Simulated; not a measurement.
# Timings for C127S: PBEsol and HSE06

The system is a supercell of composition C127S with a charge of +2 per cell. A run at the HSE06 level (128 atoms, 1×1×1 shifted k mesh) took 14 s, on one NVIDIA GB200 GPU and 8 threads of an Arm Neoverse V2. Every run below took under a minute.

Cell: 128 atoms, edges of 10.052 Å, angles of 60°, 5.61 Å³ per atom. Single point with forces, populations and analysis of states, computed with an electronic-structure code. Settings: plane waves to 420 eV with PAW; a 1×1×1 shifted k mesh; no spin polarisation; symmetry off. HSE06 took 14 s on one NVIDIA GB200 GPU and 8 threads of an Arm Neoverse V2. Result: gap 4.29 eV, largest force 0.121 eV/Å.

Starting cell: 128 atoms, edges of 10.052 Å, angles of 60°, 5.61 Å³ per atom. Its atoms' positions may differ from those above. Relaxation of the atoms, run with an electronic-structure code. Further output: populations. Settings: plane waves to 420 eV with PAW; a 1×1×1 shifted k mesh; no spin polarisation; symmetry off. PBEsol took 5.2 s on one NVIDIA GB200 GPU and 8 threads of an Arm Neoverse V2. Result: gap 2.94 eV.

The HSE06 run was launched with `dft run in.yaml --threads 8 --pin off --max-ram 118750MiB --runs-dir r --events-out ev --progress --plain --backend cuda --devices 0, --max-vram 170GiB`.

Each time is the wall time of a single run on a shared host, where other jobs can slow it. Other jobs may have used the GPU too. The program was a development build of December 2026, and later builds may differ in speed. Gaps lie between the cell's highest filled and lowest empty level on the k mesh. The 1×1×1 mesh is coarse, and a denser one would cost more. Results belong to these settings; their convergence is not shown here.
